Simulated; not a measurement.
# Timings for WC63: PBEsol and HSE06

The system is a supercell of composition WC63 with a charge of +1 per cell. A run at the HSE06 level (64 atoms, 1×1×1 shifted k mesh) finished in 13 s, on one NVIDIA GB300 GPU and 8 threads of an Arm Neoverse V2. Every run below took under a minute.

Cell: 64 atoms, edges of 7.108 Å, angles of 90°, 5.61 Å³ per atom. Single point with forces, populations and analysis of states, computed with an electronic-structure code. Settings: plane waves to 420 eV with PAW; a 1×1×1 shifted k mesh; spin-polarised; symmetry off. HSE06 took 13 s on one NVIDIA GB300 GPU and 8 threads of an Arm Neoverse V2. Result: largest force 0.409 eV/Å.

At one k point in this cell, the results of HSE06 may be off.

Starting cell: 64 atoms, edges of 7.108 Å, angles of 90°, 5.61 Å³ per atom. Its atoms' positions may differ from those above. Relaxation of the atoms, computed with an electronic-structure code. Further output: populations. Settings: plane waves to 420 eV with PAW; a 1×1×1 shifted k mesh; spin-polarised; symmetry off. PBEsol took 15 s on one NVIDIA GB300 GPU and 8 threads of an Arm Neoverse V2. Result: gap 0.25 eV, net moment 1.00 μB.

The HSE06 run was launched with `dft run in.yaml --threads 8 --pin off --max-ram 118750MiB --runs-dir r --events-out ev --progress --plain --backend cuda --devices 0,`.

Times are wall-clock times, each measured once on a shared host, where other jobs can slow it. Other jobs may have used the GPU too. The program was a development build of December 2026, and later builds may differ in speed. With spin, its times can include a search for a lower state. Gaps lie between the cell's highest filled and lowest empty level on the k mesh. The 1×1×1 mesh is coarse, and a denser one would cost more. The results hold for the settings shown, and need not be converged.
